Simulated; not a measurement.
CHBr2Cl at 12 levels of theory: results, times and hardware

CHBr2Cl (SMILES ClC(Br)Br) has 5 atoms, and is taken here as neutral and with spin multiplicity 1. A run at the CCSD(T)/def2-TZVPP level (183 basis functions) took 25 s, on 4 threads of an Arm Neoverse V1.

Neighbour distances: C–Br 1.93 Å, C–Cl 1.75 Å, C–H 1.08 Å. Single points, run with an electronic-structure code.

Method     Basis                       Energy (hartree)  Correlation energy (hartree)  HOMO–LUMO gap (eV)  Dipole (D)  Wall time  Hardware                    Notes
LDA        def2-TZVPP (183 functions)  −5638.28344       –                             4.37                –           0.95 s     4 threads, Arm Neoverse V1
BLYP-D4    def2-TZVPP (183 functions)  −5647.27894       –                             4.33                –           1.6 s      4 threads, Arm Neoverse V1
B97M-V     def2-TZVPP (183 functions)  −5646.18777       –                             5.05                –           8.5 s      4 threads, Arm Neoverse V1
r²SCAN-D4  def2-TZVPP (183 functions)  −5647.15222       –                             4.83                0.98        4.4 s      4 threads, Arm Neoverse V1  also forces
HF         cc-pVTZ (164 functions)     −5642.88364       –                             –                   –           4.2 s      1 thread, Arm Neoverse V2
HSE06-D4   def2-TZVPP (183 functions)  −5646.44661       –                             5.90                –           3.0 s      4 threads, Arm Neoverse V1
LC-ωPBE    def2-TZVPP (183 functions)  −5646.36902       –                             11.86               –           2.1 s      4 threads, Arm Neoverse V1
PBE0-D4    def2-TZVPP (183 functions)  −5646.44756       –                             6.68                –           2.6 s      4 threads, Arm Neoverse V1
PBE-QIDH   def2-TZVPP (183 functions)  −5645.73442       –                             –                   –           4.5 s      4 threads, Arm Neoverse V1  24 frozen orbitals
MP2        def2-QZVPP (335 functions)  −5644.47899       −1.58172                      –                   –           14 s       4 threads, Arm Neoverse V1  24 frozen orbitals
RPA@PBE    def2-TZVPP (183 functions)  −5644.12086       −1.39204                      –                   –           3.3 s      4 threads, Arm Neoverse V1  24 frozen orbitals
CCSD(T)    def2-TZVPP (183 functions)  −5643.76120       −0.97721                      –                   –           25 s       4 threads, Arm Neoverse V1  24 frozen orbitals

With matching settings and hardware, PBE-QIDH/def2-TZVPP took about 2.9 times as long as BLYP-D4/def2-TZVPP, RPA@PBE/def2-TZVPP about 2.1 times and CCSD(T)/def2-TZVPP about 16 times. No ratio to BLYP-D4/def2-TZVPP is drawn for r²SCAN-D4/def2-TZVPP or MP2/def2-QZVPP, since the runs differ in settings.

The CCSD(T)/def2-TZVPP run was launched with:
    dft run in.yaml --threads 4 --pin off --events-out ev --progress --plain --max-ram 10444MiB

Each time is the wall time of a single run on a shared host, where other jobs can slow it. The program was a development build of December 2026, and later builds may differ in speed. Unless noted, its times include a search for a lower state from other starts. Results belong to these settings; their convergence is not shown here.
